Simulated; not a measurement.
# The cost of calculations on C6H6B2

C6H6B2 (SMILES BB1C=CC(C#C)=C1) has 14 atoms, and is taken here as neutral and with spin multiplicity 1. A run at the r²SCAN-D4/def2-SVP level (142 basis functions) finished in 1.8 s, on 2 threads of an Intel Xeon 6975P-C (Granite Rapids). Every run below took under ten seconds.

Neighbour distances include: C–C 1.20 to 1.49 Å, B–C 1.58 to 1.59 Å, B–B 1.61 Å, C–H 1.05 to 1.08 Å. Single points, computed with an electronic-structure code. Each run used 2 threads of an Intel Xeon 6975P-C (Granite Rapids).

| Method | Basis | Energy (hartree) | HOMO–LUMO gap (eV) | Wall time | Notes |
| --- | --- | --- | --- | --- | --- |
| r²SCAN-D4 | def2-SVP (142 functions) | −281.39484 | 1.96 | 1.8 s | no search from other starts |
| HF | STO-3G (46 functions) | −276.48336 | – | 0.20 s |  |

No ratio is drawn from the two times, since the runs differ in settings.

The r²SCAN-D4/def2-SVP run was launched with `dft run input.yaml --threads 2 --pin off --max-ram 5220MiB --events-out events.jsonl --progress --plain --runs-dir runs`.

Times are wall-clock times, each measured once on a shared host, where other jobs can slow it. The program was a development build of December 2026, and later builds may differ in speed. Unless noted, its times include a search for a lower state from other starts. Results belong to these settings; their convergence is not shown here.
